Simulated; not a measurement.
Timings for CH4F3HfN: LDA, CCSD(T) and more

CH4F3HfN has 10 atoms, and is taken here as neutral and with spin multiplicity 1. A run at the CCSD(T)/def2-TZVPP level (267 basis functions) finished in 9.0 min, on 4 threads of an Arm Neoverse V2. Every run below took under ten minutes.

Neighbour distances include: Hf–F 1.91 Å, Hf–N 2.01 Å, Hf–C 3.10 Å, C–N 1.45 Å. Single points, computed with an electronic-structure code. Settings: core potential. Hardware for each run: 4 threads of an Arm Neoverse V2.

Method      Basis                        Energy (hartree)  Correlation energy (hartree)  HOMO–LUMO gap (eV)  Dipole (D)  Wall time  Notes
LDA         def2-TZVPP (267 functions)   −440.45477        –                             4.53                –           1.9 s
BLYP-D4     def2-TZVPP (267 functions)   −443.23492        –                             4.60                –           2.4 s
B97M-V      def2-TZVPP (267 functions)   −443.18441        –                             5.17                –           11 s
r²SCAN-D4   def2-TZVPP (267 functions)   −443.14583        –                             5.23                2.62        5.5 s      also forces
HSE06-D4    def2-TZVPP (267 functions)   −442.86726        –                             6.12                –           3.5 s
PBE0-D4     def2-TZVPP (267 functions)   −442.88612        –                             6.89                –           3.4 s
r²SCANh-D4  def2-TZVPP (267 functions)   −443.10450        –                             6.07                –           6.0 s
PBE-QIDH    def2-TZVPP (267 functions)   −442.75504        –                             –                   –           7.0 s      5 frozen orbitals
MP2         def2-mTZVPP (171 functions)  −442.13019        −1.24905                      –                   –           1.9 s      5 frozen orbitals
RPA@PBE     def2-TZVPP (267 functions)   −443.03928        −2.21199                      –                   –           8.0 s      5 frozen orbitals
CCSD(T)     def2-TZVPP (267 functions)   −442.44307        −1.52121                      –                   –           9.0 min    5 frozen orbitals

On like hardware and at like settings, PBE-QIDH/def2-TZVPP took about 3.7 times as long as LDA/def2-TZVPP, RPA@PBE/def2-TZVPP about 4.2 times and CCSD(T)/def2-TZVPP about 280 times. No ratio to LDA/def2-TZVPP is drawn for r²SCAN-D4/def2-TZVPP or MP2/def2-mTZVPP, since the runs differ in settings.

The CCSD(T)/def2-TZVPP run was launched with:
    dft run in.yaml --threads 4 --pin off --events-out ev --progress --plain --max-ram 11315MiB

Times are wall-clock times, each measured once on a host shared with other jobs, which makes it rough. The times of the program are those of a development build of December 2026. Unless noted, its times include a search for a lower state from other starts. The results hold for the settings shown, and need not be converged.
